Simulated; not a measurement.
# How long does CCSD(T) take for WN3H4F?

WN3H4F (SMILES [NH]=[W](=[NH])([NH2])[F]) has 9 atoms, and is taken here as neutral and with spin multiplicity 3, which need not be its ground state. A run at the CCSD(T)/def2-SVP level (108 basis functions) needed 1.8 min, on 2 threads of an Intel Xeon Platinum 8488C (Sapphire Rapids). Every run below took under five minutes.

Neighbour distances: W–F 1.92 Å, W–N 1.81 to 1.95 Å, N–H 1.02 Å. Single points, run with an electronic-structure code. Settings: unrestricted; core potential. Each one ran with 2 threads of an Intel Xeon Platinum 8488C (Sapphire Rapids).

| Method | Basis | Energy (hartree) | Correlation energy (hartree) | Wall time | Notes |
| --- | --- | --- | --- | --- | --- |
| MP2 | def2-TZVPP (236 functions) | −332.97502 | −1.30815 | 30 s | 4 frozen orbitals |
| CCSD(T) | def2-SVP (108 functions) | −332.35872 | −1.05038 | 1.8 min | 4 frozen orbitals |

No ratio is drawn from the two times, since the runs differ in settings. ⟨S²⟩ of the unrestricted determinant reaches 2.23, against 2.00 for a pure spin state.

Another geometry was used too. Neighbour distances: W–F 1.89 Å, W–N 1.75 to 1.94 Å, N–H 1.01 to 1.02 Å. Single point, run with an electronic-structure code. Settings: def2-TZVPD (230 functions); unrestricted; core potential. PBE0 took 64 s on 2 threads of an Intel Xeon Platinum 8488C (Sapphire Rapids). Result: energy −333.39594 hartree.

The CCSD(T)/def2-SVP run was launched with `dft run input.yaml --threads 2 --pin off --max-ram 5220MiB --events-out events.jsonl --progress --plain --runs-dir runs`.

Each time is the wall time of a single run on a host shared with other jobs, which makes it rough. The program was a development build of December 2026, and later builds may differ in speed. Unless noted, its times include a search for a lower state from other starts. Results belong to these settings; their convergence is not shown here.
